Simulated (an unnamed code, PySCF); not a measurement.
# How long does CCSD(T) take for C4H7N3?

C4H7N3 (SMILES Cn1cc(N)cn1) has 14 atoms, and is taken here as neutral and with spin multiplicity 1. A run at the CCSD(T)/def2-SVP level (133 basis functions) took 42 s in the unnamed code, on 2 threads of an Arm Neoverse V2.

Neighbour distances include: N–N 1.34 Å, C–N 1.34 to 1.45 Å, C–C 1.40 to 1.43 Å, N–H 1.02 Å. Single points, run with the unnamed code. Hardware for each run: 2 threads of an Arm Neoverse V2.
- MP2 (def2-TZVPP, 315 functions; 7 frozen orbitals): 14 s; energy −320.24146 hartree, correlation energy −1.27474 hartree
- CCSD(T) (def2-SVP, 133 functions; 7 frozen orbitals): 42 s; energy −319.73210 hartree, correlation energy −1.12261 hartree

No ratio is drawn from the two times, since the runs differ in settings.

Another geometry was used too. Neighbour distances include: N–N 1.32 Å, C–N 1.32 to 1.43 Å, C–C 1.38 to 1.41 Å, N–H 1.01 Å. TDDFT calculation with polarisability and fields on a grid, computed with PySCF 2.14.0 (with in-house routines). Settings: def2-SVPD (196 functions); density fitting; PBE0 (6 singlets and 2 triplets). Result: lowest singlet excitation 5.25 eV, HOMO–LUMO gap 6.28 eV.

Neighbour distances include: N–N 1.32 Å, C–N 1.32 to 1.43 Å, C–C 1.38 to 1.41 Å, N–H 1.01 Å. Single point, computed with the unnamed code. Settings: def2-SVP (133 functions); no search from other starts. r²SCAN-D4 took 3.0 s on 2 threads of an Arm Neoverse V2. Result: energy −320.44838 hartree, HOMO–LUMO gap 4.63 eV.

The CCSD(T)/def2-SVP run was launched with `dft run input.yaml --threads 2 --pin off --max-ram 5220MiB --events-out events.jsonl --progress --plain --runs-dir runs`.

Each time is the wall time of a single run on a host shared with other jobs, which makes it rough. The times of the unnamed code are those of a development build of December 2026. Unless noted, its times include a search for a lower state from other starts. The results hold for the settings shown, and need not be converged.
